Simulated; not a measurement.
# BSiSbH3OF: results and run times by method

BSiSbH3OF has 8 atoms, and is taken here as neutral and with spin multiplicity 1. A run at the CCSD(T)/def2-TZVPP level (227 basis functions) finished in 3.1 min, on 4 threads of an Arm Neoverse V1.

Neighbour distances include: Si–Sb 2.79 Å, Sb–O 1.97 Å, B–Sb 2.17 Å, Si–F 1.60 Å. Single points, run with an electronic-structure code. Settings: core potential. Each one ran with 4 threads of an Arm Neoverse V1.

| Method | Basis | Energy (hartree) | Correlation energy (hartree) | HOMO–LUMO gap (eV) | Dipole (D) | Wall time | Notes |
| --- | --- | --- | --- | --- | --- | --- | --- |
| BLYP-D4 | def2-TZVPP (227 functions) | −731.57826 | – | 1.79 | – | 2.3 s |  |
| revPBE-D4 | def2-TZVPP (227 functions) | −731.58528 | – | 1.85 | – | 2.2 s |  |
| B97M-V | def2-TZVPP (227 functions) | −731.52715 | – | 2.18 | – | 9.0 s |  |
| r²SCAN-D4 | def2-TZVPP (227 functions) | −731.62321 | – | 2.09 | 3.37 | 4.9 s | also forces |
| CAM-B3LYP-D4 | def2-TZVPP (227 functions) | −731.57979 | – | 5.73 | – | 3.7 s |  |
| HSE06-D4 | def2-TZVPP (227 functions) | −731.30628 | – | 2.78 | – | 3.4 s |  |
| PBE0-D4 | def2-TZVPP (227 functions) | −731.32408 | – | 3.54 | – | 3.1 s |  |
| PBE-QIDH | def2-TZVPP (227 functions) | −731.00658 | – | – | – | 6.5 s | 12 frozen orbitals |
| MP2 | def2-QZVPP (413 functions) | −730.46915 | −1.35833 | – | – | 22 s | 12 frozen orbitals |
| RPA@PBE | def2-TZVPP (227 functions) | −730.61644 | −1.60238 | – | – | 8.5 s | 12 frozen orbitals |
| CCSD(T) | def2-TZVPP (227 functions) | −730.19608 | −1.10711 | – | – | 3.1 min | 12 frozen orbitals |

On like hardware and at like settings, PBE-QIDH/def2-TZVPP took about 2.8 times as long as BLYP-D4/def2-TZVPP, RPA@PBE/def2-TZVPP about 3.7 times and CCSD(T)/def2-TZVPP about 82 times. No ratio to BLYP-D4/def2-TZVPP is drawn for r²SCAN-D4/def2-TZVPP or MP2/def2-QZVPP, since the runs differ in settings.

The CCSD(T)/def2-TZVPP run was launched with `dft run in.yaml --threads 4 --pin off --events-out ev --progress --plain --max-ram 10444MiB`.

Times are wall-clock times, each measured once on a host shared with other jobs, which makes it rough. The times of the program are those of a development build of December 2026. Unless noted, its times include a search for a lower state from other starts. Results belong to these settings; their convergence is not shown here.
